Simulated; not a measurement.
# Timings for Ta2VRu: PBE and r²SCAN

The system is a crystal of composition Ta2VRu. A relaxation of cell and atoms at the r²SCAN level (4 atoms, 12×12×12 k mesh) took 4.6 min, on 1 thread of an Arm Neoverse V1. Every run below took under five minutes.

Starting cell: 4 atoms, space group Fm-3m, edges of 4.456 Å, angles of 60°, 15.64 Å³ per atom. Relaxations of cell and atoms, run with an electronic-structure code. Settings: a 12×12×12 k mesh.
- PBE (plane waves to 420 eV with PAW; no spin polarisation): 17 s on 1 thread of an Intel Xeon 6975P-C (Granite Rapids); relaxed volume 15.77 Å³/atom, no gap
- r²SCAN (plane waves to 500 eV with PAW; spin-polarised; also populations): 4.6 min on 1 thread of an Arm Neoverse V1; relaxed volume 15.60 Å³/atom, no gap, net moment 0.81 μB

No cost ratio is given, since the runs differ in hardware and settings.

The r²SCAN run was launched with `dft run input.yaml --threads 1 --pin off --max-ram 2560MiB --backend cpu --events-out ev --progress --plain --runs-dir out`.

Times are wall-clock times, each measured once on a shared host, where other jobs can slow it. The program was a development build of December 2026, and later builds may differ in speed. With spin, its times can include a search for a lower state. Some runs may not have reached the lowest state. The results hold for the settings shown, and need not be converged.
